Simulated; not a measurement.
# What r²SCAN and CCSD(T) cost for Si2HO

Si2HO (SMILES [O-][Si]#[SiH]) has 4 atoms, and is taken here with a charge of −1 and with spin multiplicity 1. A run at the CCSD(T)/def2-TZVPPD level (153 basis functions) needed 53 s, on 1 thread of an AMD EPYC (Zen 3).

Neighbour distances: Si–Si 2.15 Å, Si–O 1.57 Å, Si–H 1.61 Å. Single points, computed with an electronic-structure code. Each run used 1 thread of an AMD EPYC (Zen 3).
- PBE0 (def2-TZVPD, 135 functions; also forces): 7.2 s; energy −654.55342 hartree, HOMO–LUMO gap 3.51 eV
- CCSD(T) (def2-TZVPPD, 153 functions; 11 frozen orbitals): 53 s; energy −653.85866 hartree, correlation energy −0.52988 hartree

No cost ratio is given, since the runs differ in settings.

Another geometry was used too. Neighbour distances: Si–Si 1.85 Å, Si–O 1.47 Å, Si–H 1.18 Å. Single point, run with an electronic-structure code. Settings: def2-SVPD (79 functions); no search from other starts. r²SCAN-D4 took 3.6 s on 1 thread of an AMD EPYC (Zen 3). Result: energy −654.31526 hartree, HOMO–LUMO gap 0.83 eV.

The highest filled level lies above zero in at least one run, where the extra charge is then held only by the finite basis.

The CCSD(T)/def2-TZVPPD run was launched with `dft run input.yaml --threads 1 --pin off --max-ram 2610MiB --events-out events.jsonl --progress --plain --runs-dir runs`.

Each time is the wall time of a single run on a host shared with other jobs, which makes it rough. The program was a development build of December 2026, and later builds may differ in speed. Unless noted, its times include a search for a lower state from other starts. Results belong to these settings; their convergence is not shown here.
